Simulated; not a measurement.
C24H20B: results and run times by method

C24H20B (SMILES c1ccc([B-](c2ccccc2)(c2ccccc2)c2ccccc2)cc1) has 45 atoms, and is taken here with a charge of −1 and with spin multiplicity 1. A run at the RPA@PBE/def2-SVP level (450 basis functions) took 17 s, on one NVIDIA H100 GPU and 2 threads of an AMD EPYC 7R13 (Zen 3), building on an earlier run. Every run below took under a minute.

Neighbour distances: C–C 1.40 to 1.42 Å, B–C 1.64 Å, C–H 1.10 Å. Single points, run with an electronic-structure code. Settings: no search from other starts. Hardware for each run: one NVIDIA H100 GPU and 2 threads of an AMD EPYC 7R13 (Zen 3).

Method     Basis                      Energy (hartree)  Correlation energy (hartree)  HOMO–LUMO gap (eV)  Wall time  Notes
PBE-D4     def2-TZVP (895 functions)  −950.67335        –                             3.99                14 s       density fitting; started from an earlier run; also forces
r²SCAN-D4  def2-TZVP (895 functions)  −951.32430        –                             4.30                11 s       density fitting; started from an earlier run
HF         def2-TZVP (895 functions)  −945.51434        –                             10.96               12 s       density fitting; started from an earlier run
B3LYP-D4   6-31G (265 functions)      −951.42363        –                             5.73                10 s
BHLYP-D4   def2-TZVP (895 functions)  −951.33169        –                             7.53                14 s       density fitting; started from an earlier run
PBE0-D4    def2-TZVP (895 functions)  −950.75853        –                             5.79                9.5 s      density fitting; started from an earlier run
MP2        def2-SVP (450 functions)   −947.76812        −3.25270                      –                   13 s       25 frozen orbitals; started from an earlier run
RPA@PBE    def2-SVP (450 functions)   −949.40652        −5.06024                      –                   17 s       25 frozen orbitals; started from an earlier run

No ratio to PBE-D4/def2-TZVP is drawn for the higher levels, since the runs differ in settings.

The RPA@PBE/def2-SVP run was launched with:
    dft run in.yaml --threads 2 --pin off --events-out ev --progress --plain --max-ram 22528MiB --backend cuda --devices 0, --max-vram 18GiB

Times are wall-clock times, each measured once on a shared host, where other jobs can slow it. Other jobs may have used the GPU too. The program was a development build of December 2026, and later builds may differ in speed. Results belong to these settings; their convergence is not shown here.
